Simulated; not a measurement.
What PBE and CCSD(T) cost for C4H15AlO3Sn

C4H15AlO3Sn has 24 atoms, and is taken here as neutral and with spin multiplicity 1. A run at the CCSD(T)/def2-TZVPP level finished in 73 s, on one NVIDIA H100 GPU and 4 threads of an AMD EPYC 7R13 (Zen 3).

Neighbour distances include: Sn–O 2.28 Å, Sn–C 2.15 to 2.53 Å, Al–O 1.69 to 1.71 Å, O–H 0.96 Å. No bond of normal length joins C4H14AlO3Sn and H, which come within 1.22 Å. The geometry comes from a search for a transition state. Single points, run with an electronic-structure code. Settings: def2-TZVPP; core potential. Each one ran with one NVIDIA H100 GPU and 4 threads of an AMD EPYC 7R13 (Zen 3).

Method     Energy (hartree)  Dipole (D)  Wall time  Notes
PBE-D4     −843.56778        0.44        3.4 s      also forces
r²SCAN-D4  −844.01735        0.43        3.1 s      also forces
B3LYP-D4   −844.30565        0.42        3.8 s      also forces
PBE0-D4    −843.62368        0.45        3.2 s      also forces
ωB97M-V    −843.92619        0.40        5.9 s      also forces
PBE-QIDH   −843.28010        –           4.6 s
MP2        −842.23591        –           2.7 s
CCSD(T)    −842.35801        –           73 s

No ratio to PBE-D4 is drawn for the higher levels, because of different settings or a GPU on a shared host.

Each time is the wall time of a single run on a host shared with other jobs, which makes it rough. Other jobs may have used the GPU too. The program was a development build of December 2026, and later builds may differ in speed. Unless noted, its times include a search for a lower state from other starts. Results belong to these settings; their convergence is not shown here.
